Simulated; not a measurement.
# What PBE and CCSD(T) cost for Al2Si2

Al2Si2 has 4 atoms, and is taken here as neutral and with spin multiplicity 1. A run at the CCSD(T)/def2-TZVPP level (168 basis functions) took 12 s, on 4 threads of an Arm Neoverse V2, building on an earlier run. Every run below took under a minute.

Neighbour distances: Al–Si 2.48 Å, Al–Al 2.42 Å. Single points, run with an electronic-structure code. Settings: no search from other starts; started from an earlier run. Each run used 4 threads of an Arm Neoverse V2.

| Method | Basis | Energy (hartree) | Correlation energy (hartree) | HOMO–LUMO gap (eV) | Wall time | Notes |
| --- | --- | --- | --- | --- | --- | --- |
| PBE-D4 | def2-TZVP (148 functions) | −1063.22506 | – | 0.30 | 1.2 s |  |
| B97M-V | def2-TZVP (148 functions) | −1063.50583 | – | 0.61 | 4.3 s |  |
| r²SCAN-D4 | def2-TZVP (148 functions) | −1063.65538 | – | 0.41 | 2.9 s |  |
| CAM-B3LYP-D4 | def2-TZVP (148 functions) | −1063.75079 | – | 3.76 | 1.9 s |  |
| PBE0-D4 | def2-TZVP (148 functions) | −1063.30089 | – | 1.75 | 1.4 s |  |
| ωB97M-V | def2-TZVP (148 functions) | −1063.68361 | – | 5.18 | 6.0 s |  |
| MP2 | def2-TZVP (148 functions) | −1061.92611 | −0.34767 | – | 1.5 s | 20 frozen orbitals |
| RPA@PBE | def2-TZVP (148 functions) | −1062.15698 | −0.63394 | – | 2.1 s | 20 frozen orbitals |
| CCSD(T) | def2-TZVPP (168 functions) | −1061.99289 | −0.41409 | – | 12 s | 20 frozen orbitals |

No ratio to PBE-D4/def2-TZVP is drawn for the higher levels, because of different settings or a start from an earlier run.

The CCSD(T)/def2-TZVPP run was launched with `dft run in.yaml --threads 4 --pin off --events-out ev --progress --plain --max-ram 3916MiB`.

Times are wall-clock times, each measured once on a host shared with other jobs, which makes it rough. The program was a development build of December 2026, and later builds may differ in speed. The results hold for the settings shown, and need not be converged.
